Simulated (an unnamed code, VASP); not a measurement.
# Tl2SnCl6: results and run times by method

The system is a crystal of composition Tl2SnCl6. A relaxation of cell and atoms at the r²SCAN+rVV10 level (9 atoms, 6×6×6 k mesh) took 39 s in the unnamed code, on 4 threads of an AMD EPYC 9R45 (Zen 5).

Starting cell: 9 atoms, space group P-3m1, edges of 6.969, 6.969 and 6.022 Å, angles of 90°, 90° and 120°, 28.14 Å³ per atom. Relaxation of cell and atoms, computed with the unnamed code. Settings: plane waves to 500 eV with PAW; a 6×6×6 k mesh; no spin polarisation. r²SCAN+rVV10 took 39 s on 4 threads of an AMD EPYC 9R45 (Zen 5). Result: relaxed volume 26.79 Å³/atom, gap 2.84 eV.

The cell is the same as at the start above. Single point with forces and stress, computed with VASP 6.6.1. Settings: plane waves to 500 eV with PAW (Cl, Sn_d, Tl_d); a 6×6×4 k mesh; no spin polarisation; PBEsol. Result: gap 2.47 eV, pressure −0.1 GPa.

The r²SCAN+rVV10 run was launched with `dft run input.yaml --threads 4 --pin off --max-ram 4608MiB --backend cpu --events-out ev --progress --plain --runs-dir out`.

Times are wall-clock times, each measured once on a host shared with other jobs, which makes it rough. The times of the unnamed code are those of a development build of December 2026. Gaps are read on the k mesh, which can miss the band edges. Results belong to these settings; their convergence is not shown here.
